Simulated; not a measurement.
# C2H3FSiZn at 2 levels of theory: results, times and hardware

C2H3FSiZn (SMILES C#C[SiH2][Zn][F]) has 8 atoms, and is taken here as neutral and with spin multiplicity 1. A run at the r²SCAN-D4/def2-SVP level (106 basis functions) finished in 6.0 s, on 2 threads of an AMD EPYC (Zen 3). Every run below took under a minute.

Neighbour distances include: Zn–Si 2.34 Å, Zn–F 1.76 Å, Si–C 1.85 Å, C–C 1.20 Å. Single points, run with an electronic-structure code. Hardware for each run: 2 threads of an AMD EPYC (Zen 3).
- r²SCAN-D4 (def2-SVP, 106 functions; no search from other starts): 6.0 s; energy −2246.07727 hartree
- HF (STO-3G, 45 functions): 11 s; energy −2217.41445 hartree

No ratio is drawn from the two times, since the runs differ in settings.

The r²SCAN-D4/def2-SVP run was launched with `dft run input.yaml --threads 2 --pin off --max-ram 4350MiB --events-out events.jsonl --progress --plain --runs-dir runs`.

Times are wall-clock times, each measured once on a host shared with other jobs, which makes it rough. The times of the program are those of a development build of December 2026. Unless noted, its times include a search for a lower state from other starts. Results belong to these settings; their convergence is not shown here.
